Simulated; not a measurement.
# Ba3MgO4: results and run times by method

The system is a crystal of composition Ba3MgO4. A run at the r²SCAN level (8 atoms, 8×8×8 k mesh) needed 22 s, on 2 threads of an Arm Neoverse V2.

Cell: 8 atoms, space group I4/mmm, edges of 6.454 Å, angles of 131.6°, 131.6° and 70.9°, 18.42 Å³ per atom. Single points with forces, stress and bands on a path, run with an electronic-structure code. Settings: an 8×8×8 k mesh; no spin polarisation. Hardware for each run: 2 threads of an Arm Neoverse V2.

| Method | Basis | Gap (eV) | Pressure (GPa) | Largest force (eV/Å) | Wall time |
| --- | --- | --- | --- | --- | --- |
| PBE | PAW, 420 eV | 2.25 | 1.5 | 0.117 | 11 s |
| r²SCAN | PAW, 500 eV | 2.63 | 0.0 | 0.001 | 22 s |

No ratio is drawn from the two times, since the runs differ in settings.

The r²SCAN run was launched with `dft run input.yaml --threads 2 --pin off --max-ram 3686MiB --backend cpu --events-out ev --progress --plain --runs-dir out`.

Each time is the wall time of a single run on a shared host, where other jobs can slow it. The times of the program are those of a development build of December 2026. Gaps are read on the k mesh, which can miss the band edges. Results belong to these settings; their convergence is not shown here.
